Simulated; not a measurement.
# How long does CCSD(T) take for BSiH6O6Cl?

BSiH6O6Cl has 15 atoms, and is taken here as neutral and with spin multiplicity 1. A run at the CCSD(T)/def2-SVP level (147 basis functions) finished in 55 s, on 8 threads of an Intel Xeon at 2.5 GHz (Skylake/Cascade Lake). Every run below took under a minute.

Neighbour distances: Si–O 1.63 to 1.71 Å, B–O 1.35 to 1.51 Å, Cl–H 1.63 Å, O–H 0.96 to 1.14 Å. The geometry comes from a search for a transition state. Single points, run with an electronic-structure code. Each run used 8 threads of an Intel Xeon at 2.5 GHz (Skylake/Cascade Lake).

| Method | Basis | Energy (hartree) | Dipole (D) | Wall time | Notes |
| --- | --- | --- | --- | --- | --- |
| LDA | def2-TZVPP | −1223.97755 | 4.00 | 5.9 s | also forces |
| PBE-D4 | def2-TZVPP | −1229.25815 | 4.03 | 7.4 s | also forces |
| B97M-V | def2-TZVPP | −1229.77637 | 4.22 | 18 s | also forces |
| r²SCAN-D4 | def2-TZVPP | −1229.82138 | 4.17 | 11 s | also forces |
| B3LYP-D4 | def2-TZVPP | −1230.15764 | 4.18 | 16 s | also forces |
| PBE0-D4 | def2-TZVPP | −1229.32280 | 4.21 | 18 s | also forces |
| ωB97M-V | def2-TZVPP | −1229.92798 | 4.27 | 30 s | also forces |
| PBE-QIDH | def2-TZVPP | −1229.08978 | – | 20 s |  |
| MP2 | def2-TZVPP | −1228.24733 | – | 17 s |  |
| CCSD(T) | def2-SVP (147 functions) | −1227.02461 | – | 55 s |  |

With matching settings and hardware, r²SCAN-D4/def2-TZVPP took about 1.6 times as long as PBE-D4/def2-TZVPP, and ωB97M-V/def2-TZVPP about 4.0 times. No ratio to PBE-D4/def2-TZVPP is drawn for PBE-QIDH/def2-TZVPP, MP2/def2-TZVPP or CCSD(T)/def2-SVP, since the runs differ in settings.

The CCSD(T)/def2-SVP run was launched with `dft run input.yaml --threads 8 --pin off --max-ram 18432MiB --backend cpu --events-out ev --progress --plain --runs-dir out`.

Each time is the wall time of a single run on a host shared with other jobs, which makes it rough. The times of the program are those of a development build of December 2026. Unless noted, its times include a search for a lower state from other starts. The results hold for the settings shown, and need not be converged.
